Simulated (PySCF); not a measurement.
C5H6NO2S at 2 levels of theory: results, times and hardware

C5H6NO2S (SMILES CS(=O)(=O)c1ccc[n-]1) has 15 atoms, and is taken here with a charge of −1 and with spin multiplicity 1. An NMR calculation at the PBE0/pcSseg-1 level (190 basis functions) finished in 58 s in PySCF, on 1 thread of an Arm Neoverse N1. Every run below took under five minutes.

Neighbour distances include: S–O 1.46 Å, C–S 1.75 to 1.83 Å, C–N 1.34 to 1.35 Å, C–C 1.39 to 1.40 Å. NMR calculations with fields on a grid, computed with PySCF 2.14.0 (with in-house routines). Settings: pcSseg-1 (190 functions); density fitting. Each one ran with 1 thread of an Arm Neoverse N1.

Method  Mean C shielding (ppm)  Mean H shielding (ppm)  HOMO–LUMO gap (eV)  Wall time  Notes
BLYP    73.1                    27.09                   4.74                71 s
PBE0    81.0                    26.92                   6.73                58 s       also field gradients

No ratio is drawn from the two times, since the runs differ in settings.

Each time is the wall time of a single run on a shared host, where other jobs can slow it. Results belong to these settings; their convergence is not shown here.
